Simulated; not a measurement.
# What PBE and CCSD(T) cost for MgSiH3

MgSiH3 has 5 atoms, and is taken here as neutral and with spin multiplicity 2. A run at the CCSD(T)/def2-TZVPP level (116 basis functions) finished in 8.0 s, on 2 threads of an Intel Xeon 6975P-C (Granite Rapids). Every run below took under ten seconds.

Neighbour distances: Mg–Si 2.58 Å, Si–H 1.57 Å, Mg–H 2.08 Å. Single points, computed with an electronic-structure code. Settings: def2-TZVPP (116 functions); unrestricted. Each run used 2 threads of an Intel Xeon 6975P-C (Granite Rapids).

| Method | Energy (hartree) | Correlation energy (hartree) | Wall time | Notes |
| --- | --- | --- | --- | --- |
| PBE-D4 | −491.05555 | – | 1.7 s |  |
| r²SCAN-D4 | −491.27620 | – | 3.1 s |  |
| B3LYP-D4 | −491.38128 | – | 1.9 s |  |
| PBE0-D4 | −491.10285 | – | 2.2 s |  |
| ωB97M-V | −491.28157 | – | 6.5 s |  |
| CCSD(T) | −490.61745 | −0.36846 | 8.0 s | 6 frozen orbitals |

No ratio to PBE-D4 is drawn for the higher levels, because of different settings or searches for a lower state.

The CCSD(T) run was launched with `dft run in.yaml --threads 2 --pin off --events-out ev --progress --plain --max-ram 4352MiB`.

Each time is the wall time of a single run on a host shared with other jobs, which makes it rough. The program was a development build of December 2026, and later builds may differ in speed. Unless noted, its times include a search for a lower state from other starts. The results hold for the settings shown, and need not be converged.
